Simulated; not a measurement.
# What PBE and RPA@PBE cost for Pd2S2

Pd2S2 has 4 atoms, and is taken here as neutral and with spin multiplicity 5, which need not be its ground state. A run at the RPA@PBE/def2-TZVP level (154 basis functions) took 6.5 s, on 4 threads of an Arm Neoverse V1, building on an earlier run. Every run below took under five minutes.

Neighbour distances: Pd–Pd 2.63 Å, Pd–S 2.31 Å. Single points, run with an electronic-structure code. Settings: def2-TZVP (154 functions); unrestricted; no search from other starts; core potential; started from an earlier run. Each run used 4 threads of an Arm Neoverse V1.

| Method | Energy (hartree) | Correlation energy (hartree) | Wall time | Notes |
| --- | --- | --- | --- | --- |
| PBE-D4 | −1051.99656 | – | 3.8 s |  |
| r²SCAN-D4 | −1052.31725 | – | 10 s |  |
| HF | −1049.20305 | – | 6.5 s |  |
| HSE06-D4 | −1051.94695 | – | 14 s |  |
| PBE0-D4 | −1051.96225 | – | 14 s |  |
| ωB97M-V | −1052.03894 | – | 99 s |  |
| RPA@PBE | −1050.95590 | −1.92654 | 6.5 s | 10 frozen orbitals |

No ratio to PBE-D4 is drawn for the higher levels, because of a start from an earlier run.

The RPA@PBE run was launched with `dft run in.yaml --threads 4 --pin off --events-out ev --progress --plain --max-ram 3916MiB`.

Each time is the wall time of a single run on a shared host, where other jobs can slow it. The program was a development build of December 2026, and later builds may differ in speed. The results hold for the settings shown, and need not be converged.
